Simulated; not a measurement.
Timings for C3H3F2Li: r²SCAN, CCSD(T) and more

C3H3F2Li has 9 atoms, and is taken here as neutral and with spin multiplicity 1. A run at the CCSD(T)/def2-SVP level (94 basis functions) needed 9.0 s, on 2 threads of an Arm Neoverse V1. Every run below took under ten seconds.

Neighbour distances: C–F 1.48 Å, C–C 1.22 to 1.45 Å, Li–F 1.59 to 1.87 Å, C–H 1.08 to 1.12 Å. Single points, run with an electronic-structure code. Hardware for each run: 2 threads of an Arm Neoverse V1.

Method   Basis                       Energy (hartree)  Correlation energy (hartree)  HOMO–LUMO gap (eV)  Dipole (D)  Wall time  Notes
PBE0     def2-TZVPD (235 functions)  −323.10081        –                             6.85                4.03        8.4 s      also forces
MP2      def2-TZVPP (216 functions)  −322.82839        −1.03130                      –                   –           4.2 s      5 frozen orbitals
CCSD(T)  def2-SVP (94 functions)     −322.24327        −0.83120                      –                   –           9.0 s      5 frozen orbitals

No ratio to PBE0/def2-TZVPD is drawn for MP2/def2-TZVPP or CCSD(T)/def2-SVP, since the runs differ in settings.

Another geometry was used too. Neighbour distances: C–F 1.40 Å, C–C 1.20 to 1.44 Å, Li–F 1.55 to 1.92 Å, C–H 1.05 to 1.09 Å. Single point, computed with an electronic-structure code. Settings: def2-SVP (94 functions); no search from other starts. r²SCAN-D4 took 1.7 s on 2 threads of an Arm Neoverse V1. Result: energy −322.90204 hartree.

The CCSD(T)/def2-SVP run was launched with:
    dft run input.yaml --threads 2 --pin off --max-ram 4350MiB --events-out events.jsonl --progress --plain --runs-dir runs

Times are wall-clock times, each measured once on a shared host, where other jobs can slow it. The times of the program are those of a development build of December 2026. Unless noted, its times include a search for a lower state from other starts. The results hold for the settings shown, and need not be converged.
